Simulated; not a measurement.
# Timings for BSi2H3F: HF and r²SCAN

BSi2H3F (SMILES F[SiH][B][SiH2]) has 7 atoms, and is taken here as neutral and with spin multiplicity 2. A run at the r²SCAN-D4/def2-SVP level (79 basis functions) took 11 s, on 1 thread of an Arm Neoverse N1. Every run below took under a minute.

Neighbour distances: Si–F 1.64 Å, B–Si 1.82 to 1.83 Å, Si–H 1.47 to 1.48 Å. Single points, computed with an electronic-structure code. Settings: unrestricted. Each one ran with 1 thread of an Arm Neoverse N1.
- r²SCAN-D4 (def2-SVP, 79 functions; no search from other starts): 11 s; energy −705.00307 hartree
- HF (STO-3G, 31 functions): 1.7 s; energy −695.17207 hartree

No ratio is drawn from the two times, since the runs differ in settings. ⟨S²⟩ of the unrestricted determinant reaches 1.50, against 0.75 for a pure spin state.

The r²SCAN-D4/def2-SVP run was launched with `dft run input.yaml --threads 1 --pin off --max-ram 2610MiB --events-out events.jsonl --progress --plain --runs-dir runs`.

Each time is the wall time of a single run on a host shared with other jobs, which makes it rough. The program was a development build of December 2026, and later builds may differ in speed. Unless noted, its times include a search for a lower state from other starts. Results belong to these settings; their convergence is not shown here.
